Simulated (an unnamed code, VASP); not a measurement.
# Timings for Na31AlF32: HSE06

The system is a supercell of composition Na31AlF32. A run at the HSE06 level (64 atoms, 1×1×1 shifted k mesh) needed 31 s in the unnamed code, on one NVIDIA H100 GPU and 2 threads of an AMD EPYC 7R13 (Zen 3).

Cell: 64 atoms, edges of 9.260 Å, angles of 90°, 12.41 Å³ per atom. Single point with forces, populations and analysis of states, run with the unnamed code. Settings: plane waves to 420 eV with PAW; a 1×1×1 shifted k mesh; no spin polarisation; symmetry off. HSE06 took 31 s on one NVIDIA H100 GPU and 2 threads of an AMD EPYC 7R13 (Zen 3). Result: gap 3.97 eV, largest force 0.145 eV/Å.

Starting cell: 64 atoms, edges of 9.260 Å, angles of 90°, 12.41 Å³ per atom. Its atoms' positions may differ from those above. Relaxation of the atoms, run with VASP 6.6.1. Settings: plane waves to 520 eV with PAW (Al, F, Na_pv); a 1×1×1 shifted k mesh; no spin polarisation; symmetry off. PBEsol result: gap 2.78 eV.

The HSE06 run was launched with `dft run in.yaml --threads 2 --pin off --max-ram 30400MiB --runs-dir r --events-out ev --progress --plain --backend cuda --devices 0, --max-vram 18GiB`.

Each time is the wall time of a single run on a host shared with other jobs, which makes it rough. Other jobs may have used the GPU too. The unnamed code was a development build of December 2026, and later builds may differ in speed. Gaps lie between the cell's highest filled and lowest empty level on the k mesh. The results hold for the settings shown, and need not be converged.
